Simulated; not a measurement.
Timings for ZnBSiNH5: HF and r²SCAN

ZnBSiNH5 (SMILES NB[SiH+][ZnH]) has 9 atoms, and is taken here with a charge of +1 and with spin multiplicity 1. A run at the r²SCAN-D4/def2-SVP level (102 basis functions) needed 2.2 s, on 2 threads of an Arm Neoverse V2.

Neighbour distances include: Zn–Si 2.50 Å, B–Si 1.98 Å, B–N 1.37 Å, Zn–H 1.52 Å. Single points, computed with an electronic-structure code. Hardware for each run: 2 threads of an Arm Neoverse V2.

Method     Basis                     Energy (hartree)  HOMO–LUMO gap (eV)  Wall time  Notes
r²SCAN-D4  def2-SVP (102 functions)  −2150.71697       2.23                2.2 s      no search from other starts
HF         STO-3G (42 functions)     −2123.68259       –                   1.4 s

No ratio is drawn from the two times, since the runs differ in settings.

The r²SCAN-D4/def2-SVP run was launched with:
    dft run input.yaml --threads 2 --pin off --max-ram 4350MiB --events-out events.jsonl --progress --plain --runs-dir runs

Times are wall-clock times, each measured once on a shared host, where other jobs can slow it. The times of the program are those of a development build of December 2026. Unless noted, its times include a search for a lower state from other starts. Results belong to these settings; their convergence is not shown here.
